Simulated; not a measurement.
# What PBE and CCSD(T) cost for W2Si2

W2Si2 has 4 atoms, and is taken here with a charge of −1 and with spin multiplicity 2. A run at the CCSD(T)/def2-SVPD level (118 basis functions) took 89 s, on 4 threads of an Arm Neoverse V1, building on an earlier run.

Neighbour distances: W–W 2.20 Å, W–Si 2.42 to 3.38 Å, Si–Si 2.33 Å. Single points, computed with an electronic-structure code. Settings: unrestricted; no search from other starts; core potential; started from an earlier run. Each run used 4 threads of an Arm Neoverse V1.

| Method | Basis | Energy (hartree) | Correlation energy (hartree) | Wall time | Notes |
| --- | --- | --- | --- | --- | --- |
| LDA | def2-TZVPD (172 functions) | −710.64591 | – | 3.4 s |  |
| PBE-D4 | def2-TZVPD (172 functions) | −712.94311 | – | 13 s | also forces |
| r²SCAN-D4 | def2-TZVPD (172 functions) | −713.13425 | – | 15 s |  |
| HF | def2-TZVPD (172 functions) | −710.52012 | – | 10 s |  |
| LC-ωPBE | def2-TZVPD (172 functions) | −712.84240 | – | 17 s |  |
| PBE0-D4 | def2-TZVPD (172 functions) | −712.84724 | – | 8.5 s |  |
| ωB97M-V | def2-TZVPD (172 functions) | −712.83527 | – | 79 s |  |
| MP2 | def2-TZVPD (172 functions) | −711.44767 | −0.92754 | 5.5 s | 10 frozen orbitals |
| RPA@PBE | def2-TZVPD (172 functions) | −711.86788 | −1.53952 | 13 s | 10 frozen orbitals |
| CCSD(T) | def2-SVPD (118 functions) | −711.16847 | −0.86930 | 89 s | 10 frozen orbitals |

No ratio to PBE-D4/def2-TZVPD is drawn for the higher levels, since the runs differ in settings. The highest filled level lies above zero in at least one run, where the extra charge is then held only by the finite basis. ⟨S²⟩ of the unrestricted determinant reaches 4.30, against 0.75 for a pure spin state. The T1 diagnostic reaches 0.096, so coupled cluster is less dependable here than usual.

The CCSD(T)/def2-SVPD run was launched with `dft run in.yaml --threads 4 --pin off --events-out ev --progress --plain --max-ram 3916MiB`.

Each time is the wall time of a single run on a shared host, where other jobs can slow it. The program was a development build of December 2026, and later builds may differ in speed. Results belong to these settings; their convergence is not shown here.
